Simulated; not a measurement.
What PBE and CCSD(T) cost for Rb5

Rb5 has 5 atoms, and is taken here with a charge of +1 and with spin multiplicity 1. A run at the CCSD(T)/def2-TZVPP level (200 basis functions) finished in 3.0 min, on 4 threads of an Arm Neoverse V1, building on an earlier run. Every run below took under five minutes.

Neighbour distances: Rb–Rb 4.59 to 5.20 Å. Single points, run with an electronic-structure code. Settings: no search from other starts; core potential; started from an earlier run. Hardware for each run: 4 threads of an Arm Neoverse V1.

Method   Basis                       Energy (hartree)  Correlation energy (hartree)  HOMO–LUMO gap (eV)  Wall time  Notes
BLYP     def2-TZVP (165 functions)   −120.19524        –                             0.48                4.0 s
PBE      def2-TZVP (165 functions)   −120.35771        –                             0.51                4.1 s      also forces
B97M-V   def2-TZVP (165 functions)   −120.45900        –                             0.46                21 s
r²SCAN   def2-TZVP (165 functions)   −120.41674        –                             0.65                7.0 s
PBE0     def2-TZVP (165 functions)   −120.35224        –                             1.24                3.6 s
ωB97M-V  def2-TZVP (165 functions)   −120.06001        –                             3.01                20 s
MP2      def2-TZVP (165 functions)   −119.28996        −0.37877                      –                   2.2 s      no frozen orbitals
CCSD(T)  def2-TZVPP (200 functions)  −119.49444        −0.58324                      –                   3.0 min    no frozen orbitals

No ratio to PBE/def2-TZVP is drawn for the higher levels, since the runs differ in settings.

The CCSD(T)/def2-TZVPP run was launched with:
    dft run in.yaml --threads 4 --pin off --events-out ev --progress --plain --max-ram 4787MiB

Each time is the wall time of a single run on a shared host, where other jobs can slow it. The times of the program are those of a development build of December 2026. The results hold for the settings shown, and need not be converged.
